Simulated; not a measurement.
# The cost of calculations on BN2H8Cl

BN2H8Cl has 12 atoms, and is taken here as neutral and with spin multiplicity 1. A run at the CCSD(T)/def2-TZVPP level (247 basis functions) took 2.1 min, on 4 threads of an Arm Neoverse V1. Every run below took under five minutes.

Neighbour distances: B–N 1.39 Å, Cl–H 1.36 Å, N–H 1.01 to 1.02 Å, B–H 1.19 Å. No bond of normal length joins BNH4, HCl and NH3, which come within 1.62 Å. The geometry need not be a minimum. Single points, run with an electronic-structure code. Each one ran with 4 threads of an Arm Neoverse V1.

| Method | Basis | Energy (hartree) | Correlation energy (hartree) | HOMO–LUMO gap (eV) | Wall time | Notes |
| --- | --- | --- | --- | --- | --- | --- |
| BLYP-D4 | def2-TZVPP (247 functions) | −599.43564 | – | – | 1.8 s |  |
| PBE-D4 | def2-TZVPP (247 functions) | −599.11462 | – | – | 1.8 s |  |
| B97M-V | def2-TZVPP (247 functions) | −599.35522 | – | – | 7.5 s |  |
| r²SCAN-D4 | def2-TZVPP (247 functions) | −599.37245 | – | – | 3.3 s |  |
| HF | STO-3G (32 functions) | −591.08098 | – | – | 0.10 s |  |
| B3LYP-D4 | def2-TZVPP (247 functions) | −599.53116 | – | – | 2.0 s |  |
| PBE0-D4 | def2-TZVPP (247 functions) | −599.16867 | – | 7.72 | 2.3 s |  |
| ωB97M-V | def2-TZVPP (247 functions) | −599.38316 | – | – | 7.0 s |  |
| B2PLYP | def2-TZVPP (247 functions) | −599.23699 | – | – | 4.2 s | 8 frozen orbitals |
| MP2 | def2-QZVPP (481 functions) | −598.71089 | −0.83706 | – | 18 s | 8 frozen orbitals |
| RPA@PBE | def2-TZVPP (247 functions) | −599.11631 | −1.30302 | – | 4.4 s | 8 frozen orbitals |
| CCSD(T) | def2-TZVPP (247 functions) | −598.71290 | −0.85907 | – | 2.1 min | 8 frozen orbitals |

On like hardware and at like settings, B2PLYP/def2-TZVPP took about 2.4 times as long as PBE-D4/def2-TZVPP, RPA@PBE/def2-TZVPP about 2.5 times and CCSD(T)/def2-TZVPP about 72 times. No ratio to PBE-D4/def2-TZVPP is drawn for MP2/def2-QZVPP, since the runs differ in settings.

The CCSD(T)/def2-TZVPP run was launched with `dft run in.yaml --threads 4 --pin off --events-out ev --progress --plain --max-ram 9574MiB`.

Each time is the wall time of a single run on a shared host, where other jobs can slow it. The times of the program are those of a development build of December 2026. Unless noted, its times include a search for a lower state from other starts. The results hold for the settings shown, and need not be converged.
